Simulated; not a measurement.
# Timings for BH2ClF: r²SCAN and BHLYP

BH2ClF has 5 atoms, and is taken here as neutral and with spin multiplicity 2. A geometry optimisation at the BHLYP/def2-SVP level (56 basis functions) needed 39 s, on 2 threads of an Arm Neoverse V2.

Neighbour distances at the start: B–Cl 1.71 Å, F–H 0.92 Å, B–H 1.19 Å. No bond of normal length joins BHCl and HF, which come within 2.39 Å. Geometry optimisation, run with an electronic-structure code. Settings: def2-SVP (56 functions); unrestricted. BHLYP took 39 s on 2 threads of an Arm Neoverse V2. Result: energy −585.74153 hartree, dipole 1.53 D.

Neighbour distances at the start: B–Cl 1.74 Å, F–H 0.93 Å, B–H 1.20 Å. No bond of normal length joins BHCl and HF, which come within 2.53 Å. Geometry optimisation, run with an electronic-structure code. Settings: 6-31G* (53 functions); unrestricted. r²SCAN-D4 took 74 s on 1 thread of an Intel Xeon Platinum 8488C (Sapphire Rapids). Result: energy −585.91919 hartree, dipole 2.07 D.

The BHLYP/def2-SVP run was launched with `dft run input.yaml --threads 2 --pin off --max-ram 3072MiB --backend cpu --events-out ev --progress --plain --runs-dir out`.

Times are wall-clock times, each measured once on a shared host, where other jobs can slow it. The times of the program are those of a development build of December 2026. Unless noted, its times include a search for a lower state from other starts. The results hold for the settings shown, and need not be converged.
